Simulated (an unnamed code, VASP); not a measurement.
# Timings for CrF3: r²SCAN

The system is a crystal of composition CrF3. A relaxation of cell and atoms at the r²SCAN level (8 atoms, 5×5×5 k mesh) needed 3.4 min in the unnamed code, on 1 thread of an Arm Neoverse V1.

Starting cell: 8 atoms, space group R-3c, edges of 5.240 Å, angles of 55.4°, 11.36 Å³ per atom. Relaxation of cell and atoms, computed with the unnamed code. Settings: plane waves to 500 eV with PAW; a 5×5×5 k mesh; spin-polarised. r²SCAN took 3.4 min on 1 thread of an Arm Neoverse V1. Result: relaxed volume 11.71 Å³/atom, gap 3.01 eV.

Another cell: 8 atoms, space group R-3c, edges of 5.408 Å, angles of 58.1°, 13.37 Å³ per atom. Single point with forces, stress, populations and fields on a grid, run with VASP 6.6.1. Settings: plane waves to 600 eV with PAW (Cr_pv, F); a 5×5×5 k mesh; spin-polarised; RPBE. Result: gap 1.71 eV, pressure 0.1 GPa, largest force 0.021 eV/Å.

The r²SCAN run was launched with `dft run input.yaml --threads 1 --pin off --max-ram 2560MiB --backend cpu --events-out ev --progress --plain --runs-dir out`.

Times are wall-clock times, each measured once on a shared host, where other jobs can slow it. The times of the unnamed code are those of a development build of December 2026. With spin, its times can include a search for a lower state. Gaps are read on the k mesh, which can miss the band edges. The results hold for the settings shown, and need not be converged.
